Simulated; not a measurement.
# Timings for H2S: PBE and r²SCAN

The system is a periodic cell of composition H2S. A relaxation of cell and atoms at the r²SCAN level (24 atoms, 6×2×4 k mesh) finished in 8.5 min, on 1 thread of an Intel Xeon Platinum 8259CL (Cascade Lake). Every run below took under ten minutes.

Starting cell: 24 atoms, space group Pbcm, edges of 4.367, 13.579 and 6.845 Å, angles of 90°, 16.91 Å³ per atom. Relaxations of cell and atoms, computed with an electronic-structure code. Settings: a 6×2×4 k mesh; no spin polarisation.

| Method | Basis | Relaxed volume (Å³/atom) | Gap (eV) | Wall time | Hardware |
| --- | --- | --- | --- | --- | --- |
| PBE | PAW, 420 eV | 17.26 | 4.30 | 3.7 min | 1 thread, Arm Neoverse V2 |
| r²SCAN | PAW, 500 eV | 15.19 | 5.00 | 8.5 min | 1 thread, Intel Xeon Platinum 8259CL (Cascade Lake) |

No ratio is drawn from the two times, since the runs differ in hardware and settings.

The r²SCAN run was launched with `dft run input.yaml --threads 1 --pin off --max-ram 2560MiB --backend cpu --events-out ev --progress --plain --runs-dir out`.

Each time is the wall time of a single run on a shared host, where other jobs can slow it. The times of the program are those of a development build of December 2026. Gaps are read on the k mesh, which can miss the band edges. The results hold for the settings shown, and need not be converged.
